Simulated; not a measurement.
# The cost of calculations on Ga31PO48

The system is a supercell of composition Ga31PO48 with a charge of +1 per cell. A run at the HSE06 level (80 atoms, 1×1×1 k mesh) took 6.2 min, on 8 threads of an Arm Neoverse V1, building on an earlier run.

Cell: 80 atoms, edges of 10.798 Å, angles of 55.9°, 10.06 Å³ per atom. Single points with forces, run with an electronic-structure code. Settings: spin-polarised; total moment held. Each one ran with 8 threads of an Arm Neoverse V1.

| Method | Basis | k mesh | Gap (eV) | Largest force (eV/Å) | Net moment (μB) | Wall time | Notes |
| --- | --- | --- | --- | --- | --- | --- | --- |
| PBE | PAW (an earlier set), 420 eV | 2×2×2 shifted | none | 0.062 | 1.00 | 3.3 min | started from an earlier run; also populations, field gradients and analysis of states |
| r²SCAN | PAW (an earlier set), 500 eV | 1×1×1 | 0.06 | 0.183 | 1.00 | 45 s |  |
| HSE06 | PAW (an earlier set), 420 eV | 1×1×1 | 0.32 | 0.413 | 1.00 | 6.2 min | started from an earlier run; also populations, field gradients and analysis of states |

No ratio to PBE is drawn for r²SCAN or HSE06, since the runs differ in settings. At one k point in this cell, the results of HSE06 may be off.

The HSE06 run was launched with `dft run input.yaml --threads 8 --pin off --max-ram 19783MiB --backend cpu --events-out ev --progress --plain --runs-dir out`.

Times are wall-clock times, each measured once on a host shared with other jobs, which makes it rough. The program was a development build of December 2026, and later builds may differ in speed. With spin, its times can include a search for a lower state. Gaps lie between the cell's highest filled and lowest empty level on the k mesh. The 1×1×1 mesh is coarse, and a denser one would cost more. The results hold for the settings shown, and need not be converged.
